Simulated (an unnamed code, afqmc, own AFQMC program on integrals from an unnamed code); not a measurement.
Timings for CH3FSTa: PBE and more

CH3FSTa has 7 atoms, and is taken here as neutral and with spin multiplicity 4, which need not be its ground state. A run at the AFQMC/CISD/def2-SVP level (93 basis functions) finished in afqmc, on one NVIDIA H100 GPU and 2 threads of an AMD EPYC 7R13 (Zen 3), building on an earlier run.

Neighbour distances: Ta–S 2.41 Å, Ta–F 1.87 Å, Ta–C 2.15 Å, C–H 1.11 Å. Single points, computed with the unnamed code. Settings: unrestricted; core potential.

Method   Basis                      Energy (hartree)  Wall time  Hardware                                           Notes
PBE      def2-TZVP (157 functions)  −594.75032        6.5 s      1 × NVIDIA H100 + 1 thread, AMD EPYC 7R13 (Zen 3)
r²SCAN   def2-TZVP (157 functions)  −594.98259        10 s       1 × NVIDIA H100 + 1 thread, AMD EPYC 7R13 (Zen 3)
B3LYP    def2-TZVP (157 functions)  −595.08225        4.9 s      1 × NVIDIA H100 + 1 thread, AMD EPYC 7R13 (Zen 3)
PBE0     def2-TZVP (157 functions)  −594.74480        7.0 s      1 × NVIDIA H100 + 1 thread, AMD EPYC 7R13 (Zen 3)
ωB97M-V  def2-TZVP (157 functions)  −594.87832        13 s       1 × NVIDIA H100 + 1 thread, AMD EPYC 7R13 (Zen 3)
B2PLYP   def2-SVP (93 functions)    −594.26965        35 s       1 thread, AMD EPYC 7R13 (Zen 3)                    11 frozen orbitals
B2PLYP   def2-TZVP (157 functions)  −594.63094        13 s       1 × NVIDIA H100 + 1 thread, AMD EPYC 7R13 (Zen 3)  11 frozen orbitals

No ratio to PBE/def2-TZVP is drawn for the higher levels, because of different hardware or settings or searches for a lower state.

The geometry is the same as above. Single point, run with afqmc (an in-house AFQMC program). Settings: def2-SVP (93 functions); unrestricted; 25 correlated electrons; integrals made beforehand. AFQMC/CISD (phaseless, with the CISD trial state; statistical error 0.25 millihartree) result: energy −593.37265 hartree.

The AFQMC/CISD/def2-SVP run was launched with:
    afqmc ham --method phaseless --trial cisd --walkers 2200 --populations 20 --least-time 60 --time-step 0.005 --steps-per-block 50 --equilibration-blocks 40 --max-blocks 4000 --target-error 0.0003 --factor-cut 1e-05 --start spin_pure --seed 3169 --release-times 0.24,0.48,0.8,1.2 --release-step 0.04 --release-every 5 --taylor-order 6

Each time is the wall time of a single run on a host shared with other jobs, which makes it rough. Other jobs may have used the GPU too. The unnamed code was a development build of December 2026, and later builds may differ in speed. Unless noted, its times include a search for a lower state from other starts. The results hold for the settings shown, and need not be converged.
